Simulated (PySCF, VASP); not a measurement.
# What PBE cost for GaHOCl2

The system is GaHOCl2 in a periodic box. A run at the G₀W₀@PBE0 level (5 atoms, 1×1×1 k mesh) finished in PySCF, on 2 threads of an Arm Neoverse V2, building on an earlier run.

Cell: 5 atoms, edges of 12.000, 13.000 and 12.000 Å, angles of 90°. Single points, run with PySCF 2.14.0. Settings: Gaussian basis def2-svp (all-electron); a 1×1×1 k mesh; no spin polarisation; integrals read from an earlier run. Each run used 2 threads of an Arm Neoverse V2.

| Method | Gap (eV) | Correlation energy (eV/atom) | Notes |
| --- | --- | --- | --- |
| RPA@PBE | – | −5.274 | 20 frozen bands; a second solve with a finite-size correction |
| G₀W₀@PBE0 | 12.39 | – | 20 frozen bands |

The 12.39 eV of G₀W₀@PBE0 is a quasiparticle gap; its starting point has 7.87 eV.

The cell is the same as above. Single points with forces and stress, computed with VASP 6.6.1. Settings: plane waves to 520 eV with PAW (Cl, Ga_d, H, O); a 1×1×1 k mesh; no spin polarisation. Hardware for each run: 1 MPI rank on an Intel Xeon 6975P-C (Granite Rapids).

| Method | Gap (eV) | Largest force (eV/Å) | Wall time | Notes |
| --- | --- | --- | --- | --- |
| PBE | 5.18 | 0.652 | 2.3 min | also fields on a grid |
| r²SCAN-D3(BJ) | 5.86 | 0.261 | 20 min |  |
| HSE06-D3(BJ) | 6.83 | 0.280 | 7.5 min | PRECFOCK = Fast |

No ratio to PBE is drawn for r²SCAN-D3(BJ) or HSE06-D3(BJ), since the runs differ in settings. The gap is 1.65 eV wider with HSE06-D3(BJ) than with PBE. The time of HSE06-D3(BJ) includes a first step with PBE, which took 1.8 min. A busy host probably lengthened the runs of PBE, r²SCAN-D3(BJ) and HSE06-D3(BJ).

The G₀W₀@PBE0 run was launched with `OMP_NUM_THREADS=2 python -u run.py > log`.

Times are wall-clock times, each measured once on a shared host, where other jobs can slow it. Gaps lie between the cell's highest filled and lowest empty level on the k mesh. Results belong to these settings; their convergence is not shown here.
